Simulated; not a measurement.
# SiPH6OF: results and run times by method

SiPH6OF has 10 atoms, and is taken here as neutral and with spin multiplicity 1. A geometry optimisation at the PBE0-D4/6-31G* level (80 basis functions) took 81 s, on 1 thread of an Arm Neoverse V1. Every run below took under five minutes.

Neighbour distances at the start include: Si–P 2.20 Å, Si–F 1.61 Å, Si–O 1.65 Å, P–H 1.42 Å. No bond of normal length joins SiPH4OF and H2, which come within 2.29 Å. Geometry optimisation, computed with an electronic-structure code. Settings: 6-31G* (80 functions). PBE0-D4 took 81 s on 1 thread of an Arm Neoverse V1. Result: energy −809.12111 hartree, dipole 2.12 D.

Neighbour distances at the start include: Si–P 2.20 Å, Si–F 1.62 Å, Si–O 1.65 Å, P–H 1.42 to 1.43 Å. No bond of normal length joins SiPH4OF and H2, which come within 2.18 Å. Geometry optimisation, computed with an electronic-structure code. Settings: 6-31G* (80 functions). r²SCAN-D4 took 35 s on 2 threads of an Arm Neoverse V2. Result: energy −809.41630 hartree, dipole 2.27 D.

The PBE0-D4 run was launched with `dft run input.yaml --threads 1 --pin off --max-ram 2048MiB --backend cpu --events-out ev --progress --plain --runs-dir out`.

Each time is the wall time of a single run on a shared host, where other jobs can slow it. The times of the program are those of a development build of December 2026. Unless noted, its times include a search for a lower state from other starts. Results belong to these settings; their convergence is not shown here.
